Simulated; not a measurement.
# W24PSe47 at 3 levels of theory: results, times and hardware

The system is a supercell of composition W24PSe47 with a charge of +1 per cell. A run at the HSE06 level (72 atoms, 1×1×1 shifted k mesh) took 63 s, on one NVIDIA H100 GPU and 4 threads of an AMD EPYC 7R13 (Zen 3), building on an earlier run.

Cell: 72 atoms, edges of 11.258, 11.258 and 12.826 Å, angles of 90°, 90° and 120°, 19.55 Å³ per atom. Single points with forces, run with an electronic-structure code. Settings: no spin polarisation. Each one ran with one NVIDIA H100 GPU and 4 threads of an AMD EPYC 7R13 (Zen 3).

| Method | Basis | k mesh | Gap (eV) | Largest force (eV/Å) | Wall time | Notes |
| --- | --- | --- | --- | --- | --- | --- |
| PBE | PAW (an earlier set), 420 eV | 2×2×2 shifted | 0.04 | 0.190 | 22 s | started from an earlier run; also populations and analysis of states |
| r²SCAN | PAW (an earlier set), 500 eV | 2×2×2 shifted | 0.07 | 0.380 | 14 s |  |
| HSE06 | PAW (an earlier set), 420 eV | 1×1×1 shifted | – | 0.609 | 63 s | started from an earlier run; also populations and analysis of states |

No ratio to PBE is drawn for r²SCAN or HSE06, since the runs differ in settings. At one k point in this cell, the results of HSE06 may be off.

Times are wall-clock times, each measured once on a shared host, where other jobs can slow it. Other jobs may have used the GPU too. The times of the program are those of a development build of December 2026. Gaps lie between the cell's highest filled and lowest empty level on the k mesh. The results hold for the settings shown, and need not be converged.
